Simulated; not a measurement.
# What HF and r²SCAN cost for CHF2OSi

CHF2OSi (SMILES FC(F)[O+]=[Si]) has 6 atoms, and is taken here with a charge of +1 and with spin multiplicity 1. A run at the r²SCAN-D4/def2-SVP level (79 basis functions) needed 2.2 s, on 1 thread of an Arm Neoverse V1.

Neighbour distances: Si–O 1.54 Å, C–F 1.32 Å, C–O 1.42 Å, C–H 1.10 Å. Single points, computed with an electronic-structure code. Each run used 1 thread of an Arm Neoverse V1.

| Method | Basis | Energy (hartree) | Wall time | Notes |
| --- | --- | --- | --- | --- |
| r²SCAN-D4 | def2-SVP (79 functions) | −602.31138 | 2.2 s | no search from other starts |
| HF | STO-3G (30 functions) | −593.35007 | 0.16 s |  |

No cost ratio is given, since the runs differ in settings.

The r²SCAN-D4/def2-SVP run was launched with `dft run input.yaml --threads 1 --pin off --max-ram 2610MiB --events-out events.jsonl --progress --plain --runs-dir runs`.

Times are wall-clock times, each measured once on a host shared with other jobs, which makes it rough. The times of the program are those of a development build of December 2026. Unless noted, its times include a search for a lower state from other starts. Results belong to these settings; their convergence is not shown here.
